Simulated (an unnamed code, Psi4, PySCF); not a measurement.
GaHOF2 at 15 levels of theory: results, times and hardware

GaHOF2 (SMILES [OH][Ga]([F])[F]) has 5 atoms, and is taken here as neutral and with spin multiplicity 1. A run at the CCSD(T)/def2-TZVPP level (155 basis functions) finished in 27 s in the unnamed code, on 4 threads of an Arm Neoverse V1.

Neighbour distances: Ga–F 1.73 to 1.74 Å, Ga–O 1.76 Å, O–H 0.96 Å. Single points, run with the unnamed code. Each one ran with 4 threads of an Arm Neoverse V1.

Method        Basis                        Energy (hartree)  Correlation energy (hartree)  HOMO–LUMO gap (eV)  Dipole (D)  Wall time  Notes
LDA           def2-TZVPP (155 functions)   −2195.77678       –                             5.38                –           0.55 s
BLYP-D4       def2-TZVPP (155 functions)   −2200.66205       –                             5.35                –           0.90 s
B97M-V        def2-TZVPP (155 functions)   −2200.13834       –                             6.04                –           3.7 s
r²SCAN-D4     def2-TZVPP (155 functions)   −2200.48168       –                             6.21                2.03        2.3 s      also forces
CAM-B3LYP-D4  def2-TZVPP (155 functions)   −2200.66448       –                             10.65               –           1.4 s
HSE06-D4      def2-TZVPP (155 functions)   −2200.07291       –                             7.42                –           1.2 s
PBE0-D4       def2-TZVPP (155 functions)   −2200.08435       –                             8.21                –           1.1 s
PBE-QIDH      def2-TZVPP (155 functions)   −2199.71940       –                             –                   –           2.1 s      12 frozen orbitals
MP2           aug-pcseg-2 (220 functions)  −2198.63176       −0.81760                      –                   –           7.5 s      17 frozen orbitals; also forces
RPA@PBE       def2-TZVPP (155 functions)   −2199.16921       −1.42557                      –                   –           1.9 s      12 frozen orbitals
CCSD(T)       def2-TZVPP (155 functions)   −2198.80469       −0.98696                      –                   –           27 s       12 frozen orbitals

With matching settings and hardware, PBE-QIDH/def2-TZVPP took about 0.57 times as long as B97M-V/def2-TZVPP, RPA@PBE/def2-TZVPP about 0.53 times and CCSD(T)/def2-TZVPP about 7.1 times. A ratio under one can come from fewer iterations or a quieter host. No ratio to B97M-V/def2-TZVPP is drawn for MP2/aug-pcseg-2, since the runs differ in settings.

Neighbour distances: Ga–F 1.73 to 1.74 Å, Ga–O 1.76 Å, O–H 0.96 Å. Single points, run with PySCF 2.14.0. Settings: def2-TZVPP (155 functions). Each one ran with 1 thread of an Arm Neoverse V1.

Method     Energy (hartree)  Correlation energy (hartree)  HOMO–LUMO gap (eV)  Dipole (D)  Notes
PBE-D4     −2200.05139       –                             5.46                2.00
r²SCAN-D4  −2200.48169       –                             6.20                2.03
M06-2X     −2200.51424       –                             10.81               2.07
B2PLYP     −2200.09865       –                             –                   –           12 frozen orbitals
MP2        −2198.78266       −0.96494                      –                   –           12 frozen orbitals

No ratio to PBE-D4 is drawn for the higher levels, since the runs differ in settings.

Neighbour distances: Ga–F 1.73 to 1.74 Å, Ga–O 1.76 Å, O–H 0.96 Å. Single points, run with Psi4 1.11. Settings: density fitting.

Method     Basis                       Energy (hartree)  Correlation energy (hartree)  HOMO–LUMO gap (eV)  Dipole (D)  Hardware                                                 Notes
PBE-D4     def2-TZVPP (155 functions)  −2200.05145       –                             5.46                2.00        2 threads, Intel Xeon at 2.5 GHz (Skylake/Cascade Lake)
r²SCAN-D4  def2-TZVPP (155 functions)  −2200.48176       –                             6.21                2.03        2 threads, Intel Xeon Platinum 8259CL (Cascade Lake)
B3LYP-D4   def2-TZVPP (155 functions)  −2200.66013       –                             7.53                2.05        2 threads, Intel Xeon at 2.5 GHz (Skylake/Cascade Lake)
MP2        def2-QZVPP (290 functions)  −2199.15084       −1.27872                      –                   –           2 threads, Intel Xeon at 2.5 GHz (Skylake/Cascade Lake)  12 frozen orbitals; density fitting for correlation
CCSD(T)    def2-TZVPP (155 functions)  −2198.80518       −0.98756                      –                   –           2 threads, Intel Xeon at 2.5 GHz (Skylake/Cascade Lake)  12 frozen orbitals; density fitting for correlation

No ratio to PBE-D4/def2-TZVPP is drawn for the higher levels, since the runs differ in hardware or settings.

The CCSD(T)/def2-TZVPP (unnamed code) run was launched with:
    dft run in.yaml --threads 4 --pin off --events-out ev --progress --plain --max-ram 10444MiB

Times are wall-clock times, each measured once on a shared host, where other jobs can slow it. The times of the unnamed code are those of a development build of December 2026. Unless noted, its times include a search for a lower state from other starts. The results hold for the settings shown, and need not be converged.
